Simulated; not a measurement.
# The cost of calculations on CaSi11N16

The system is a supercell of composition CaSi11N16 with a charge of −2 per cell. A run at the HSE06 level (28 atoms, 1×1×1 shifted k mesh) needed 20 s, on one NVIDIA H100 GPU and 2 threads of an AMD EPYC 7R13 (Zen 3), building on an earlier run. Every run below took under a minute.

Cell: 28 atoms, edges of 7.663, 7.663 and 5.852 Å, angles of 90°, 90° and 120°, 10.63 Å³ per atom. Single points with forces, computed with an electronic-structure code. Settings: a 1×1×1 shifted k mesh; no spin polarisation. Each one ran with one NVIDIA H100 GPU and 2 threads of an AMD EPYC 7R13 (Zen 3).

| Method | Basis | Gap (eV) | Largest force (eV/Å) | Wall time | Notes |
| --- | --- | --- | --- | --- | --- |
| PBE | PAW (an earlier set), 550 eV | 4.41 | 0.022 | 15 s |  |
| r²SCAN | PAW (an earlier set), 500 eV | 4.98 | 0.354 | 16 s |  |
| HSE06 | PAW (an earlier set), 420 eV | 5.92 | 0.356 | 20 s | started from an earlier run; also populations and analysis of states |

No ratio to PBE is drawn for r²SCAN or HSE06, since the runs differ in settings.

Each time is the wall time of a single run on a shared host, where other jobs can slow it. Other jobs may have used the GPU too. The program was a development build of December 2026, and later builds may differ in speed. Gaps lie between the cell's highest filled and lowest empty level on the k mesh. The 1×1×1 mesh is coarse, and a denser one would cost more. Results belong to these settings; their convergence is not shown here.
